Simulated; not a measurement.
# The cost of calculations on Al12SiP11

The system is a supercell of composition Al12SiP11. A run at the HSE06 level (24 atoms, 1×1×1 shifted k mesh) finished in 10 s, on one NVIDIA H100 GPU and 4 threads of an AMD EPYC 7R13 (Zen 3). Every run below took under a minute.

Cell: 24 atoms, edges of 7.736, 7.736 and 11.604 Å, angles of 60°, 20.46 Å³ per atom. Single point with forces, populations and analysis of states, computed with an electronic-structure code. Settings: plane waves to 420 eV with PAW; a 1×1×1 shifted k mesh; spin-polarised; symmetry off. HSE06 took 10 s on one NVIDIA H100 GPU and 4 threads of an AMD EPYC 7R13 (Zen 3). Result: largest force 0.109 eV/Å.

At one k point in this cell, the results of HSE06 may be off.

Starting cell: 24 atoms, edges of 7.736, 7.736 and 11.604 Å, angles of 60°, 20.46 Å³ per atom. Its atoms' positions may differ from those above. Relaxation of the atoms, run with an electronic-structure code. Further output: populations. Settings: plane waves to 420 eV with PAW; a 1×1×1 shifted k mesh; spin-polarised; symmetry off. PBEsol took 7.8 s on one NVIDIA H100 GPU and 4 threads of an AMD EPYC 7R13 (Zen 3). Result: gap 0.46 eV, net moment 1.00 μB.

The HSE06 run was launched with `dft run in.yaml --threads 4 --pin off --max-ram 42750MiB --runs-dir r --events-out ev --progress --plain --backend cuda --devices 0, --max-vram 37GiB`.

Times are wall-clock times, each measured once on a host shared with other jobs, which makes it rough. Other jobs may have used the GPU too. The program was a development build of December 2026, and later builds may differ in speed. With spin, its times can include a search for a lower state. Gaps lie between the cell's highest filled and lowest empty level on the k mesh. The 1×1×1 mesh is coarse, and a denser one would cost more. The results hold for the settings shown, and need not be converged.
